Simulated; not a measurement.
# How long does CCSD(T) take for C2H7Al?

C2H7Al has 10 atoms, and is taken here with a charge of +1 and with spin multiplicity 2. A run at the CCSD(T)/def2-TZVPP level (202 basis functions) finished in 7.8 min, on 4 threads of an Arm Neoverse V2, building on an earlier run.

Neighbour distances: Al–C 1.96 Å, C–C 1.54 Å, Al–H 1.59 Å, C–H 1.09 to 1.10 Å. Single points, run with an electronic-structure code. Settings: unrestricted. Each one ran with 4 threads of an Arm Neoverse V2.

| Method | Basis | Energy (hartree) | Correlation energy (hartree) | Wall time | Notes |
| --- | --- | --- | --- | --- | --- |
| PBE-D4 | def2-TZVP (141 functions) | −322.26014 | – | 1.5 s | no search from other starts; started from an earlier run |
| r²SCAN-D4 | def2-TZVP (141 functions) | −322.43329 | – | 3.4 s | no search from other starts; started from an earlier run |
| PBE0-D4 | def2-TZVP (141 functions) | −322.29512 | – | 1.6 s | no search from other starts; started from an earlier run |
| ωB97M-V | cc-pVDZ (81 functions) | −322.38418 | – | 20 s | density fitting; also forces |
| CCSD(T) | def2-TZVPP (202 functions) | −321.88569 | −0.46858 | 7.8 min | 7 frozen orbitals; no search from other starts; started from an earlier run |

No ratio to PBE-D4/def2-TZVP is drawn for the higher levels, because of different settings or a start from an earlier run.

The CCSD(T)/def2-TZVPP run was launched with `dft run in.yaml --threads 4 --pin off --events-out ev --progress --plain --max-ram 3916MiB`.

Times are wall-clock times, each measured once on a shared host, where other jobs can slow it. The program was a development build of December 2026, and later builds may differ in speed. Unless noted, its times include a search for a lower state from other starts. The results hold for the settings shown, and need not be converged.
